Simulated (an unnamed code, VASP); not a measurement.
# Na3ScSb2 at 2 levels of theory: results, times and hardware

The system is a crystal of composition Na3ScSb2. A relaxation of cell and atoms at the r²SCAN+rVV10 level (6 atoms, 6×6×2 k mesh) took 55 min in VASP, with 1 MPI rank on an AMD EPYC (Zen 5).

Starting cell: 6 atoms, space group P4/mmm, edges of 4.054, 4.054 and 10.252 Å, angles of 90°, 28.08 Å³ per atom. Relaxation of cell and atoms, computed with VASP 6.6.1. Settings: plane waves to 550 eV with PAW (Na_pv, Sb, Sc_sv); a 6×6×2 k mesh; no spin polarisation. r²SCAN+rVV10 took 55 min with 1 MPI rank on an AMD EPYC (Zen 5). Result: relaxed volume 28.66 Å³/atom, no gap.

The time of r²SCAN+rVV10 includes a first relaxation with PBE, which took 9.6 min.

Starting cell: 12 atoms, space group P1, edges of 4.040, 8.045 and 10.310 Å, angles of 90.8°, 89° and 89.6°, 27.92 Å³ per atom. Relaxation of cell and atoms, computed with the unnamed code. Settings: plane waves to 420 eV with PAW; a 4×2×2 k mesh; no spin polarisation; PBEsol. Result: relaxed volume 26.89 Å³/atom, no gap.

Each step of the r²SCAN+rVV10 run was launched with `mpirun -np 1 vasp_std > vasp.out`.

Times are wall-clock times, each measured once on a shared host, where other jobs can slow it. Results belong to these settings; their convergence is not shown here.
